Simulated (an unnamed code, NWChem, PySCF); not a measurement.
# SiHOF3 at 13 levels of theory: results, times and hardware

SiHOF3 has 6 atoms, and is taken here as neutral and with spin multiplicity 1. A run at the CCSD(T)/def2-TZVPP level (180 basis functions) took 42 s in the unnamed code, on 4 threads of an Arm Neoverse V1.

Neighbour distances: Si–F 1.56 to 1.57 Å, Si–O 1.60 Å, O–H 0.96 Å. The geometry need not be a minimum. Single points, run with the unnamed code. Hardware for each run: 4 threads of an Arm Neoverse V1.

| Method | Basis | Energy (hartree) | Correlation energy (hartree) | HOMO–LUMO gap (eV) | Wall time | Notes |
| --- | --- | --- | --- | --- | --- | --- |
| LDA | def2-TZVPP (180 functions) | −661.71423 | – | – | 0.71 s |  |
| PBE-D4 | def2-TZVPP (180 functions) | −664.78713 | – | – | 1.1 s |  |
| B97M-V | def2-TZVPP (180 functions) | −665.09574 | – | – | 4.2 s |  |
| r²SCAN-D4 | def2-TZVPP (180 functions) | −665.12224 | – | – | 2.2 s |  |
| B3LYP-D4 | def2-TZVPP (180 functions) | −665.32492 | – | – | 1.6 s |  |
| PBE0-D4 | def2-TZVPP (180 functions) | −664.81526 | – | 10.88 | 1.4 s |  |
| ωB97M-V | def2-TZVPP (180 functions) | −665.19831 | – | – | 4.2 s |  |
| B2PLYP | def2-TZVPP (180 functions) | −664.98745 | – | – | 2.6 s | 9 frozen orbitals |
| MP2 | def2-QZVPP (328 functions) | −664.38990 | −1.19710 | – | 7.5 s | 9 frozen orbitals |
| RPA@PBE | def2-TZVPP (180 functions) | −664.72936 | −1.62829 | – | 2.6 s | 9 frozen orbitals |
| CCSD(T) | def2-TZVPP (180 functions) | −664.29376 | −1.12952 | – | 42 s | 9 frozen orbitals |

On like hardware and at like settings, B2PLYP/def2-TZVPP took about 2.5 times as long as PBE-D4/def2-TZVPP, RPA@PBE/def2-TZVPP about 2.4 times and CCSD(T)/def2-TZVPP about 40 times. No ratio to PBE-D4/def2-TZVPP is drawn for MP2/def2-QZVPP, since the runs differ in settings.

Neighbour distances: Si–F 1.56 to 1.57 Å, Si–O 1.60 Å, O–H 0.96 Å. Single points, computed with PySCF 2.14.0. Settings: def2-TZVPP (180 functions); density fitting. Hardware for each run: 4 threads of an Intel Xeon Platinum 8488C (Sapphire Rapids).

| Method | Energy (hartree) | Correlation energy (hartree) | HOMO–LUMO gap (eV) | Dipole (D) | Notes |
| --- | --- | --- | --- | --- | --- |
| PBE-D4 | −664.78723 | – | 8.06 | 2.08 |  |
| r²SCAN-D4 | −665.12234 | – | 9.22 | 2.12 |  |
| PBE0-D4 | −664.81532 | – | 10.89 | 2.14 |  |
| B2PLYP | −664.98741 | – | – | – | 9 frozen orbitals |
| MP2 | −664.25792 | −1.09381 | – | – | 9 frozen orbitals |
| CCSD(T) | −664.29440 | −1.13030 | – | – | 9 frozen orbitals |

MP2 gives 97 % of the correlation energy of CCSD(T).

Neighbour distances: Si–F 1.56 to 1.57 Å, Si–O 1.60 Å, O–H 0.96 Å. Single points with forces, computed with NWChem 7.3.0. Each one ran with 1 thread of an Intel Xeon Platinum 8488C (Sapphire Rapids).

| Method | Basis | Energy (hartree) | HOMO–LUMO gap (eV) | Dipole (D) | Notes |
| --- | --- | --- | --- | --- | --- |
| SVWN5 | 6-31+G* | −661.50117 | – | – |  |
| B3LYP | 6-31G* (81 functions) | −665.07368 | 10.32 | 2.23 | Cartesian functions |

Neighbour distances at the start: Si–F 1.56 to 1.58 Å, Si–O 1.62 Å, O–H 0.96 Å. Geometry optimisation, run with the unnamed code. Settings: def2-TZVP (167 functions). PBE0-D4 took 19 s on one NVIDIA H100 GPU and 4 threads of an AMD EPYC 7R13 (Zen 3). Result: energy −664.81341 hartree, dipole 2.17 D.

The CCSD(T)/def2-TZVPP (unnamed code) run was launched with `dft run in.yaml --threads 4 --pin off --events-out ev --progress --plain --max-ram 9574MiB`.

Each time is the wall time of a single run on a shared host, where other jobs can slow it. Other jobs may have used the GPU too. The unnamed code was a development build of December 2026, and later builds may differ in speed. Unless noted, its times include a search for a lower state from other starts. The results hold for the settings shown, and need not be converged.
